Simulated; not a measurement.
# C5H3N3O: results and run times by method

C5H3N3O (SMILES N#Cc1nccn1C=O) has 12 atoms, and is taken here as neutral and with spin multiplicity 1. A run at the r²SCAN-D4/def2-SVP level (141 basis functions) needed 3.6 s, on 2 threads of an Arm Neoverse V2. Every run below took under ten seconds.

Neighbour distances: C–O 1.19 Å, C–N 1.15 to 1.39 Å, C–C 1.36 to 1.41 Å, C–H 1.07 to 1.10 Å. Single points, computed with an electronic-structure code. Each run used 2 threads of an Arm Neoverse V2.
- r²SCAN-D4 (def2-SVP, 141 functions; no search from other starts): 3.6 s; energy −431.22586 hartree, HOMO–LUMO gap 3.74 eV
- HF (STO-3G, 48 functions): 0.32 s; energy −423.76043 hartree

No cost ratio is given, since the runs differ in settings.

The r²SCAN-D4/def2-SVP run was launched with `dft run input.yaml --threads 2 --pin off --max-ram 5220MiB --events-out events.jsonl --progress --plain --runs-dir runs`.

Times are wall-clock times, each measured once on a host shared with other jobs, which makes it rough. The times of the program are those of a development build of December 2026. Unless noted, its times include a search for a lower state from other starts. Results belong to these settings; their convergence is not shown here.
